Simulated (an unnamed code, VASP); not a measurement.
What r²SCAN cost for AuHgF3

The system is a crystal of composition AuHgF3. A relaxation of cell and atoms at the r²SCAN+rVV10 level (5 atoms, 6×6×6 k mesh) took 1.8 min in the unnamed code, on 2 threads of an Intel Xeon at 2.5 GHz (Skylake/Cascade Lake).

Starting cell: 5 atoms, space group Pm-3m, edges of 4.320 Å, angles of 90°, 16.12 Å³ per atom. Relaxation of cell and atoms, run with the unnamed code. Further output: fields on a grid. Settings: plane waves to 500 eV with PAW; a 6×6×6 k mesh; no spin polarisation. r²SCAN+rVV10 took 1.8 min on 2 threads of an Intel Xeon at 2.5 GHz (Skylake/Cascade Lake). Result: relaxed volume 16.00 Å³/atom, no gap.

The cell is the same as at the start above. Single point, run with VASP 6.6.1. Settings: plane waves to 600 eV with PAW (Au, F, Hg); a 6×6×6 k mesh; no spin polarisation; PBEsol. Result: no gap, pressure −0.2 GPa.

The r²SCAN+rVV10 run was launched with:
    dft run input.yaml --threads 2 --pin off --max-ram 2211MiB --backend cpu --events-out ev --progress --plain --runs-dir out

Each time is the wall time of a single run on a shared host, where other jobs can slow it. The times of the unnamed code are those of a development build of December 2026. The results hold for the settings shown, and need not be converged.
